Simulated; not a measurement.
# CH5BOSi at 2 levels of theory: results, times and hardware

CH5BOSi has 9 atoms, and is taken here as neutral and with spin multiplicity 3, which need not be its ground state. A run at the PBE0/def2-TZVPD level (202 basis functions) finished in 7.5 s, on 2 threads of an Intel Xeon 6975P-C (Granite Rapids). Every run below took under ten seconds.

Neighbour distances include: Si–O 1.73 Å, Si–C 1.87 Å, B–Si 2.23 Å, B–O 1.37 Å. Single point, computed with an electronic-structure code. Settings: def2-TZVPD (202 functions); unrestricted. PBE0 took 7.5 s on 2 threads of an Intel Xeon 6975P-C (Granite Rapids). Result: energy −430.31938 hartree.

Another geometry was used too. Neighbour distances include: Si–O 1.69 Å, Si–C 1.92 Å, B–Si 2.29 Å, B–O 1.37 Å. Single point, computed with an electronic-structure code. Settings: def2-SVP (85 functions); unrestricted; no search from other starts. r²SCAN-D4 took 1.1 s on 2 threads of an Intel Xeon 6975P-C (Granite Rapids). Result: energy −430.22797 hartree.

The PBE0/def2-TZVPD run was launched with `dft run input.yaml --threads 2 --pin off --max-ram 4350MiB --events-out events.jsonl --progress --plain --runs-dir runs`.

Each time is the wall time of a single run on a host shared with other jobs, which makes it rough. The program was a development build of December 2026, and later builds may differ in speed. Unless noted, its times include a search for a lower state from other starts. Results belong to these settings; their convergence is not shown here.
